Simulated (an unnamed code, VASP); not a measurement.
# Timings for BeGeP2: PBE, G₀W₀@PBE and more

The system is a crystal of composition BeGeP2. A run at the G₀W₀@PBE level (4 atoms, 6×6×2 k mesh) took 17 min in the unnamed code, on 2 threads of an Arm Neoverse V2.

Cell: 4 atoms, space group P3m1, edges of 3.657, 3.657 and 6.057 Å, angles of 90°, 90° and 120°, 17.53 Å³ per atom. Single points, run with the unnamed code. Settings: no spin polarisation.

| Method | Basis | k mesh | Gap (eV) | Pressure (GPa) | Largest force (eV/Å) | Wall time | Hardware | Notes |
| --- | --- | --- | --- | --- | --- | --- | --- | --- |
| PBE | PAW, 420 eV | 12×12×4 | 0.16 | 1.6 | 0.317 | 6.2 s | 2 threads, Arm Neoverse V1 | also forces, stress and bands on a path |
| r²SCAN | PAW, 500 eV | 6×6×4 | 0.43 | 0.0 | 0.014 | 4.5 s | 2 threads, Arm Neoverse V1 | also forces and stress |
| HSE06 | PAW, 420 eV | 6×6×2 | 0.98 | −0.4 | 0.108 | 64 s | 4 threads, Arm Neoverse N1 | also forces, stress and bands on a path |
| HSE06 | PAW, 420 eV | 6×6×4 | 0.88 | −0.4 | 0.071 | 2.0 min | 2 threads, Arm Neoverse V1 | also forces, stress and bands on a path |
| PBE0 | PAW, 420 eV | 6×6×4 | 1.54 | −0.6 | 0.077 | 2.0 min | 2 threads, Arm Neoverse V1 | also forces, stress and bands on a path |
| G₀W₀@HSE06 | PAW, 420 eV | 6×6×2 | 1.22 | – | – | 5.5 min | 2 threads, Arm Neoverse V2 | 263 empty bands; screening to 140 eV; contour deformation |
| G₀W₀@PBE | PAW, 420 eV | 6×6×2 | 0.96 | – | – | 17 min | 2 threads, Arm Neoverse V2 | 484 empty bands; screening to 210 eV; contour deformation |
| G₀W₀@r²SCAN | PAW, 500 eV | 6×6×2 | 1.07 | – | – | 3.4 min | 2 threads, Arm Neoverse V2 | 263 empty bands; screening to 140 eV; contour deformation |

No ratio to PBE is drawn for the higher levels, since the runs differ in hardware or settings. The 1.22 eV of G₀W₀@HSE06 is a quasiparticle gap; its starting point has 0.98 eV.

The cell is the same as above. Single points, run with VASP 6.6.1. Settings: no spin polarisation.

| Method | Basis | k mesh | Gap (eV) | Pressure (GPa) | Largest force (eV/Å) | Notes |
| --- | --- | --- | --- | --- | --- | --- |
| r²SCAN | PAW (Be, Ge_d, P), 520 eV | 6×6×4 | 0.43 | 0.0 | 0.035 | also forces, stress and fields on a grid |
| HSE06 | PAW (Be, Ge_d, P), 520 eV | 6×6×2 | 0.98 | −0.7 | 0.074 | also forces and stress |
| G₀W₀@PBE | PAW (Be_GW, Ge_d_GW, P_GW), 500 eV | 6×6×2 | 0.95 | – | – | 222 bands; screening to 120 eV; PRECFOCK = Fast |

The 0.95 eV of G₀W₀@PBE is a quasiparticle gap; its starting point has 0.33 eV.

The starting cell is the same as above. Relaxation of cell and atoms, run with the unnamed code. Settings: plane waves to 420 eV with PAW; a 6×6×4 k mesh; no spin polarisation. HSE06 took 3.4 min on 2 threads of an Arm Neoverse V1. Result: relaxed volume 17.44 Å³/atom, gap 0.88 eV.

Starting cell: 4 atoms, space group P3m1, edges of 3.677, 3.677 and 6.077 Å, angles of 90°, 90° and 120°, 17.79 Å³ per atom. Relaxations of cell and atoms, computed with the unnamed code. Settings: a 12×12×4 k mesh; no spin polarisation. Hardware for each run: 2 threads of an Arm Neoverse V1.

| Method | Basis | Relaxed volume (Å³/atom) | Gap (eV) | Wall time | Notes |
| --- | --- | --- | --- | --- | --- |
| PBEsol | PAW, 420 eV | 17.26 | 0.08 | 29 s | also fields on a grid |
| r²SCAN | PAW, 500 eV | 17.53 | 0.36 | 38 s |  |

No cost ratio is given, since the runs differ in settings.

The G₀W₀@PBE (unnamed code) run was launched with `dft run input.yaml --threads 2 --pin off --max-ram 3686MiB --backend cpu --events-out ev --progress --plain --runs-dir out`.

Times are wall-clock times, each measured once on a shared host, where other jobs can slow it. The times of the unnamed code are those of a development build of December 2026. Gaps are read on the k mesh, which can miss the band edges. Results belong to these settings; their convergence is not shown here.
